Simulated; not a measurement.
Cs9: results and run times by method

Cs9 has 9 atoms, and is taken here with a charge of −1 and with spin multiplicity 1. A run at the RPA@PBE/def2-TZVPD level (288 basis functions) finished in 41 s, on 4 threads of an Arm Neoverse V2, building on an earlier run.

Neighbour distances: Cs–Cs 4.97 to 5.99 Å. Single points, computed with an electronic-structure code. Settings: def2-TZVPD (288 functions); no search from other starts; core potential; started from an earlier run. Each run used 4 threads of an Arm Neoverse V2.

Method   Energy (hartree)  Correlation energy (hartree)  HOMO–LUMO gap (eV)  Wall time  Notes
BLYP     −181.09954        –                             0.30                21 s
PBE      −181.50022        –                             0.30                21 s       also forces
r²SCAN   −181.48607        –                             0.35                42 s
HF       −178.70445        –                             2.34                8.5 s
PBE0     −181.42150        –                             0.84                27 s
ωB97X-V  −181.27597        –                             2.50                89 s
MP2      −179.80329        −1.09878                      –                   16 s       no frozen orbitals
RPA@PBE  −180.35656        −1.69076                      –                   41 s       no frozen orbitals

No ratio to PBE is drawn for the higher levels, since the runs differ in settings.

The RPA@PBE run was launched with:
    dft run in.yaml --threads 4 --pin off --events-out ev --progress --plain --max-ram 4787MiB

Times are wall-clock times, each measured once on a host shared with other jobs, which makes it rough. The times of the program are those of a development build of December 2026. Results belong to these settings; their convergence is not shown here.
